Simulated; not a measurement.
# The cost of calculations on C8H11N

C8H11N (SMILES CCNc1ccccc1) has 20 atoms, and is taken here as neutral and with spin multiplicity 1. A run at the CCSD(T)/def2-TZVPP level (433 basis functions) took 38 s, on one NVIDIA H100 GPU and 2 threads of an AMD EPYC 7R13 (Zen 3). Every run below took under a minute.

Neighbour distances: C–N 1.38 to 1.44 Å, C–C 1.38 to 1.51 Å, N–H 1.01 Å, C–H 1.08 to 1.10 Å. Single points, computed with an electronic-structure code. Each one ran with one NVIDIA H100 GPU and 2 threads of an AMD EPYC 7R13 (Zen 3).

| Method | Basis | Energy (hartree) | Correlation energy (hartree) | HOMO–LUMO gap (eV) | Dipole (D) | Wall time | Notes |
| --- | --- | --- | --- | --- | --- | --- | --- |
| LDA | def2-TZVPP (433 functions) | −363.02543 | – | 3.76 | – | 3.6 s |  |
| BLYP-D4 | def2-TZVPP (433 functions) | −366.23273 | – | 3.82 | – | 3.5 s |  |
| B97M-V | def2-TZVPP (433 functions) | −366.37240 | – | 4.25 | – | 4.2 s |  |
| r²SCAN-D4 | def2-TZVPP (433 functions) | −366.15024 | – | 4.16 | 2.06 | 4.4 s | also forces |
| HSE06-D4 | def2-TZVPP (433 functions) | −365.91453 | – | 4.94 | – | 4.7 s |  |
| PBE0-D4 | def2-TZVPP (433 functions) | −365.93688 | – | 5.71 | – | 2.8 s |  |
| r²SCANh-D4 | def2-TZVPP (433 functions) | −366.13464 | – | 4.86 | – | 4.4 s |  |
| B2PLYP | def2-TZVPP (433 functions) | −366.03342 | – | – | – | 4.5 s | 9 frozen orbitals |
| MP2 | def2-QZVPP (843 functions) | −365.55003 | −1.60268 | – | – | 15 s | 9 frozen orbitals |
| RPA@PBE | def2-TZVPP (433 functions) | −366.26986 | −2.41928 | – | – | 5.5 s | 9 frozen orbitals |
| CCSD(T) | def2-TZVPP (433 functions) | −365.56016 | −1.62880 | – | – | 38 s | 9 frozen orbitals |

No ratio to LDA/def2-TZVPP is drawn for the higher levels, because of different settings or a GPU on a shared host.

The CCSD(T)/def2-TZVPP run was launched with `dft run in.yaml --threads 2 --pin off --events-out ev --progress --plain --max-ram 22528MiB --backend cuda --devices 0, --max-vram 18GiB`.

Each time is the wall time of a single run on a host shared with other jobs, which makes it rough. Other jobs may have used the GPU too. The program was a development build of December 2026, and later builds may differ in speed. Unless noted, its times include a search for a lower state from other starts. Results belong to these settings; their convergence is not shown here.
